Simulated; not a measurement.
How long does CCSD(T) take for CH6AlBS?

CH6AlBS (SMILES [CH3][AlH][BH]S) has 10 atoms, and is taken here as neutral and with spin multiplicity 1. A run at the CCSD(T)/def2-TZVPP level (230 basis functions) finished in 62 s, on 2 threads of an AMD EPYC 9R14 (Zen 4). Every run below took under five minutes.

Neighbour distances include: B–S 1.77 Å, Al–C 1.96 Å, Al–B 2.12 Å, S–H 1.35 Å. Single points, computed with an electronic-structure code. Each run used 2 threads of an AMD EPYC 9R14 (Zen 4).

Method     Basis                       Energy (hartree)  Correlation energy (hartree)  HOMO–LUMO gap (eV)  Dipole (D)  Wall time  Notes
LDA        def2-TZVPP (230 functions)  −704.10618        –                             3.35                –           1.2 s
revPBE-D4  def2-TZVPP (230 functions)  −707.10543        –                             3.55                –           1.8 s
B97M-V     def2-TZVPP (230 functions)  −707.08726        –                             3.96                –           7.5 s
r²SCAN-D4  def2-TZVPP (230 functions)  −707.13178        –                             3.98                1.02        4.2 s      also forces
HSE06-D4   def2-TZVPP (230 functions)  −706.87410        –                             4.78                –           3.1 s
LC-ωPBE    def2-TZVPP (230 functions)  −706.98515        –                             10.41               –           2.6 s
PBE0-D4    def2-TZVPP (230 functions)  −706.89276        –                             5.55                –           2.7 s
B2PLYP     def2-TZVPP (230 functions)  −706.91648        –                             –                   –           4.8 s      12 frozen orbitals
MP2        def2-QZVPP (434 functions)  −706.13647        −0.57418                      –                   –           18 s       12 frozen orbitals
RPA@PBE    def2-TZVPP (230 functions)  −706.46632        −0.97266                      –                   –           4.3 s      12 frozen orbitals
CCSD(T)    def2-TZVPP (230 functions)  −706.15780        −0.61680                      –                   –           62 s       12 frozen orbitals

At the same numerical settings on the same kind of machine, B2PLYP/def2-TZVPP took about 3.8 times as long as LDA/def2-TZVPP, RPA@PBE/def2-TZVPP about 3.4 times and CCSD(T)/def2-TZVPP about 49 times. No ratio to LDA/def2-TZVPP is drawn for r²SCAN-D4/def2-TZVPP or MP2/def2-QZVPP, since the runs differ in settings.

The CCSD(T)/def2-TZVPP run was launched with:
    dft run in.yaml --threads 2 --pin off --events-out ev --progress --plain --max-ram 4352MiB

Times are wall-clock times, each measured once on a host shared with other jobs, which makes it rough. The program was a development build of December 2026, and later builds may differ in speed. Unless noted, its times include a search for a lower state from other starts. Results belong to these settings; their convergence is not shown here.
